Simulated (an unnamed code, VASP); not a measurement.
# Li2H8O4I2: RPBE and r²SCAN

The system is a disordered cell of composition Li2H8O4I2. A run at the r²SCAN level (16 atoms, 2×2×3 k mesh) finished in 33 s in the unnamed code, on 2 threads of an Arm Neoverse V1.

Cell: 16 atoms, edges of 5.952, 6.433 and 6.259 Å, angles of 88.4°, 86.3° and 98.2°, 14.79 Å³ per atom. Single point with forces and stress, computed with VASP 6.6.1. Settings: plane waves to 520 eV with PAW (H, I, Li_sv, O); a 3×3×3 k mesh; no spin polarisation; RPBE. Result: no gap, largest force 1.719 eV/Å.

The forces show that the atoms are well away from equilibrium.

Another structure of this composition: 16 atoms, edges of 5.890, 7.825 and 4.947 Å, angles of 92.9°, 92.5° and 97°, 14.11 Å³ per atom. Single point with forces and stress, run with the unnamed code. Settings: plane waves to 500 eV with PAW; a 2×2×3 k mesh; no spin polarisation. r²SCAN took 33 s on 2 threads of an Arm Neoverse V1. Result: gap 0.04 eV, pressure −11.7 GPa, largest force 3.136 eV/Å.

The forces show that the atoms are well away from equilibrium.

The r²SCAN run was launched with `dft run input.yaml --threads 2 --pin off --max-ram 5120MiB --backend cpu --events-out ev --progress --plain --runs-dir out`.

Each time is the wall time of a single run on a host shared with other jobs, which makes it rough. The times of the unnamed code are those of a development build of December 2026. Gaps lie between the cell's highest filled and lowest empty level on the k mesh. The results hold for the settings shown, and need not be converged.
